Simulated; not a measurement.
Timings for YScO3: PBE, HSE06 and more

The system is a crystal of composition YScO3. A run at the HSE06 level (10 atoms, 4×4×4 k mesh) needed 3.0 min, on 4 threads of an Arm Neoverse V2.

Cell: 10 atoms, space group P2/m, edges of 5.741, 3.553 and 6.057 Å, angles of 90°, 88.8° and 90°, 12.35 Å³ per atom. Single points with forces, stress and bands on a path, run with an electronic-structure code. Settings: no spin polarisation. Each run used 4 threads of an Arm Neoverse V2.

Method  Basis        k mesh  Gap (eV)  Pressure (GPa)  Largest force (eV/Å)  Wall time  Notes
PBE     PAW, 420 eV  4×8×4   3.58      2.9             0.051                 8.8 s
r²SCAN  PAW, 500 eV  4×8×4   4.04      0.0             0.005                 15 s
HSE06   PAW, 420 eV  4×4×4   5.23      −1.1            0.128                 3.0 min    also fields on a grid
PBE0    PAW, 420 eV  4×4×4   5.98      −1.0            0.125                 3.1 min

No ratio to PBE is drawn for r²SCAN, HSE06 or PBE0, since the runs differ in settings.

Starting cell: 10 atoms, space group P2/m, edges of 5.802, 3.584 and 6.062 Å, angles of 90°, 88.4° and 90°, 12.60 Å³ per atom. Relaxation of cell and atoms, computed with an electronic-structure code. Further output: fields on a grid. Settings: plane waves to 500 eV with PAW; a 4×6×4 k mesh; no spin polarisation. r²SCAN took 95 s on 4 threads of an Arm Neoverse V1. Result: relaxed volume 12.35 Å³/atom, gap 4.07 eV.

The HSE06 run was launched with:
    dft run input.yaml --threads 4 --pin off --max-ram 6451MiB --backend cpu --events-out ev --progress --plain --runs-dir out

Times are wall-clock times, each measured once on a shared host, where other jobs can slow it. The times of the program are those of a development build of December 2026. Gaps are read on the k mesh, which can miss the band edges. Results belong to these settings; their convergence is not shown here.
